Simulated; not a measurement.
What wPBEh and RPA@HF cost for C2H4N2

C2H4N2 has 8 atoms, and is taken here with a charge of −1 and with spin multiplicity 2. A run at the RPA@HF/pcseg-2 level (176 basis functions) needed 23 s, on 2 threads of an Arm Neoverse V1. Every run below took under five minutes.

Neighbour distances: C–N 1.23 to 1.42 Å, C–C 1.31 Å, N–H 1.01 to 1.02 Å, C–H 1.08 Å. Single point, run with an electronic-structure code. Settings: aug-cc-pVTZ (276 functions); unrestricted. wPBEh took 2.4 min on 2 threads of an Arm Neoverse V1. Result: energy −187.91616 hartree.

Another geometry was used too. Neighbour distances: C–N 1.18 to 1.43 Å, C–C 1.28 Å, N–H 0.98 to 1.01 Å, C–H 1.11 Å. The geometry need not be a minimum. Single point, run with an electronic-structure code. Settings: pcseg-2 (176 functions); unrestricted. RPA@HF (4 frozen orbitals) took 23 s on 2 threads of an Arm Neoverse V1. Result: energy −187.71213 hartree, correlation energy −0.84565 hartree.

The RPA@HF/pcseg-2 run was launched with:
    dft run in.yaml --threads 2 --pin off --events-out ev --progress --plain --max-ram 4352MiB

Times are wall-clock times, each measured once on a shared host, where other jobs can slow it. The program was a development build of December 2026, and later builds may differ in speed. Unless noted, its times include a search for a lower state from other starts. The results hold for the settings shown, and need not be converged.
